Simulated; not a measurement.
# What PBE and PBE0 cost for Cd2SeF2

Cd2SeF2 has 5 atoms, and is taken here as neutral and with spin multiplicity 3, which need not be its ground state. A run at the PBE0-D4/def2-TZVP level (190 basis functions) needed 5.5 s, on 4 threads of an Intel Xeon at 2.6 GHz. Every run below took under ten seconds.

Neighbour distances: Cd–Cd 3.46 Å, Cd–Se 2.45 Å, Cd–F 1.95 Å. Single points, computed with an electronic-structure code. Settings: def2-TZVP (190 functions); unrestricted; no search from other starts; core potential. Each one ran with 4 threads of an Intel Xeon at 2.6 GHz.
- PBE-D4 (started from an earlier run): 2.4 s; energy −2936.32858 hartree
- r²SCAN-D4 (started from an earlier run): 6.5 s; energy −2936.88077 hartree
- PBE0-D4: 5.5 s; energy −2936.36749 hartree

No ratio to PBE-D4 is drawn for r²SCAN-D4 or PBE0-D4, because of different settings or a start from an earlier run.

The PBE0-D4 run was launched with `dft run in.yaml --threads 4 --pin off --events-out ev --progress --plain --max-ram 3916MiB`.

Times are wall-clock times, each measured once on a shared host, where other jobs can slow it. The program was a development build of December 2026, and later builds may differ in speed. Results belong to these settings; their convergence is not shown here.
